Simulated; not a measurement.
CH2GaNZn: results and run times by method

CH2GaNZn (SMILES [CH]1=[N][GaH][Zn]1) has 6 atoms, and is taken here as neutral and with spin multiplicity 1. A run at the CCSD(T)/def2-TZVPP level (202 basis functions) finished in 61 s, on 4 threads of an AMD EPYC 7B13 (Zen 3). Every run below took under five minutes.

Neighbour distances include: Zn–Ga 2.54 Å, Ga–N 1.99 Å, Zn–C 2.11 Å, C–N 1.24 Å. Single points, computed with an electronic-structure code. Each run used 4 threads of an AMD EPYC 7B13 (Zen 3).

Method     Basis                       Energy (hartree)  Correlation energy (hartree)  HOMO–LUMO gap (eV)  Dipole (D)  Wall time  Notes
LDA        def2-TZVPP (202 functions)  −3791.57732       –                             2.11                –           1.0 s
BLYP-D4    def2-TZVPP (202 functions)  −3798.44480       –                             2.19                –           1.7 s
B97M-V     def2-TZVPP (202 functions)  −3797.55883       –                             2.38                –           6.0 s
r²SCAN-D4  def2-TZVPP (202 functions)  −3798.21310       –                             2.52                0.91        3.4 s      also forces
HSE06-D4   def2-TZVPP (202 functions)  −3797.66997       –                             3.06                –           2.7 s
LC-ωPBE    def2-TZVPP (202 functions)  −3797.71134       –                             7.75                –           2.1 s
PBE0-D4    def2-TZVPP (202 functions)  −3797.67656       –                             3.81                –           2.4 s
PBE-QIDH   def2-TZVPP (202 functions)  −3797.06344       –                             –                   –           4.1 s      20 frozen orbitals
MP2        pcseg-2 (187 functions)     −3795.35957       −0.87799                      –                   –           7.0 s      25 frozen orbitals; also forces
RPA@PBE    def2-TZVPP (202 functions)  −3795.93965       −1.54306                      –                   –           3.4 s      20 frozen orbitals
CCSD(T)    def2-TZVPP (202 functions)  −3795.58194       −1.09637                      –                   –           61 s       20 frozen orbitals

On like hardware and at like settings, PBE-QIDH/def2-TZVPP took about 4.1 times as long as LDA/def2-TZVPP, RPA@PBE/def2-TZVPP about 3.4 times and CCSD(T)/def2-TZVPP about 61 times. No ratio to LDA/def2-TZVPP is drawn for r²SCAN-D4/def2-TZVPP or MP2/pcseg-2, since the runs differ in settings.

The CCSD(T)/def2-TZVPP run was launched with:
    dft run in.yaml --threads 4 --pin off --events-out ev --progress --plain --max-ram 10444MiB

Times are wall-clock times, each measured once on a shared host, where other jobs can slow it. The times of the program are those of a development build of December 2026. Unless noted, its times include a search for a lower state from other starts. Results belong to these settings; their convergence is not shown here.
